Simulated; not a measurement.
# The cost of calculations on CH4FISi

CH4FISi (SMILES C[SiH](F)I) has 8 atoms, and is taken here as neutral and with spin multiplicity 3, which need not be its ground state. A run at the PBE0/def2-TZVPD level (215 basis functions) needed 72 s, on 1 thread of an Arm Neoverse V2.

Neighbour distances include: Si–I 2.46 Å, Si–F 1.63 Å, Si–C 1.86 Å, Si–H 1.48 Å. Single point, run with an electronic-structure code. Settings: def2-TZVPD (215 functions); unrestricted; core potential. PBE0 took 72 s on 1 thread of an Arm Neoverse V2. Result: energy −727.29056 hartree.

Another geometry was used too. Neighbour distances include: Si–I 2.46 Å, Si–F 1.60 Å, Si–C 1.88 Å, Si–H 1.45 Å. Single point, run with an electronic-structure code. Settings: def2-SVP (92 functions); unrestricted; no search from other starts; core potential. r²SCAN-D4 took 9.0 s on 1 thread of an Arm Neoverse V2. Result: energy −727.26583 hartree.

The PBE0/def2-TZVPD run was launched with `dft run input.yaml --threads 1 --pin off --max-ram 2610MiB --events-out events.jsonl --progress --plain --runs-dir runs`.

Each time is the wall time of a single run on a shared host, where other jobs can slow it. The times of the program are those of a development build of December 2026. Unless noted, its times include a search for a lower state from other starts. Results belong to these settings; their convergence is not shown here.
